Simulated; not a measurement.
# Timings for C4H4ClF3: HF and r²SCAN

C4H4ClF3 (SMILES FC(F)C1C(F)C1Cl) has 12 atoms, and is taken here as neutral and with spin multiplicity 1. A run at the r²SCAN-D4/def2-SVP level (136 basis functions) took 1.8 s, on 4 threads of an Arm Neoverse V1.

Neighbour distances: C–Cl 1.75 Å, C–F 1.35 Å, C–C 1.50 to 1.51 Å, C–H 1.08 to 1.10 Å. Single points, run with an electronic-structure code. Each one ran with 4 threads of an Arm Neoverse V1.

| Method | Basis | Energy (hartree) | Wall time | Notes |
| --- | --- | --- | --- | --- |
| r²SCAN-D4 | def2-SVP (136 functions) | −913.78175 | 1.8 s | no search from other starts |
| HF | STO-3G (48 functions) | −900.59691 | 0.20 s |  |

No cost ratio is given, since the runs differ in settings.

The r²SCAN-D4/def2-SVP run was launched with `dft run input.yaml --threads 4 --pin off --max-ram 7830MiB --events-out events.jsonl --progress --plain --runs-dir runs`.

Each time is the wall time of a single run on a host shared with other jobs, which makes it rough. The program was a development build of December 2026, and later builds may differ in speed. Unless noted, its times include a search for a lower state from other starts. The results hold for the settings shown, and need not be converged.
